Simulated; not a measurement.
# C4H5GeNOS: results and run times by method

C4H5GeNOS (SMILES O=Cc1ncs[c]1[GeH3]) has 13 atoms, and is taken here as neutral and with spin multiplicity 1. A run at the CCSD(T)/def2-SVP level (159 basis functions) took 2.7 min, on 2 threads of an Intel Xeon at 2.5 GHz (Skylake/Cascade Lake). Every run below took under five minutes.

Neighbour distances include: Ge–C 1.96 Å, C–S 1.72 to 1.75 Å, C–O 1.21 Å, C–N 1.30 to 1.38 Å. Single points, computed with an electronic-structure code. Each one ran with 2 threads of an Intel Xeon at 2.5 GHz (Skylake/Cascade Lake).

| Method | Basis | Energy (hartree) | Correlation energy (hartree) | HOMO–LUMO gap (eV) | Dipole (D) | Wall time | Notes |
| --- | --- | --- | --- | --- | --- | --- | --- |
| PBE0 | def2-SVPD (228 functions) | −2759.28655 | – | 5.50 | 2.71 | 30 s | also forces |
| MP2 | def2-TZVPP (346 functions) | −2758.17039 | −1.48648 | – | – | 56 s | 20 frozen orbitals |
| CCSD(T) | def2-SVP (159 functions) | −2757.26357 | −1.30870 | – | – | 2.7 min | 20 frozen orbitals |

No ratio to PBE0/def2-SVPD is drawn for MP2/def2-TZVPP or CCSD(T)/def2-SVP, since the runs differ in settings.

Another geometry was used too. Neighbour distances include: Ge–C 1.94 Å, C–S 1.71 to 1.75 Å, C–O 1.20 Å, C–N 1.27 to 1.36 Å. Single point, computed with an electronic-structure code. Settings: def2-SVP (159 functions); no search from other starts. r²SCAN-D4 took 6.9 s on 2 threads of an Intel Xeon at 2.5 GHz (Skylake/Cascade Lake). Result: energy −2759.79362 hartree, HOMO–LUMO gap 3.42 eV.

The CCSD(T)/def2-SVP run was launched with `dft run input.yaml --threads 2 --pin off --max-ram 5220MiB --events-out events.jsonl --progress --plain --runs-dir runs`.

Each time is the wall time of a single run on a host shared with other jobs, which makes it rough. The times of the program are those of a development build of December 2026. Unless noted, its times include a search for a lower state from other starts. The results hold for the settings shown, and need not be converged.
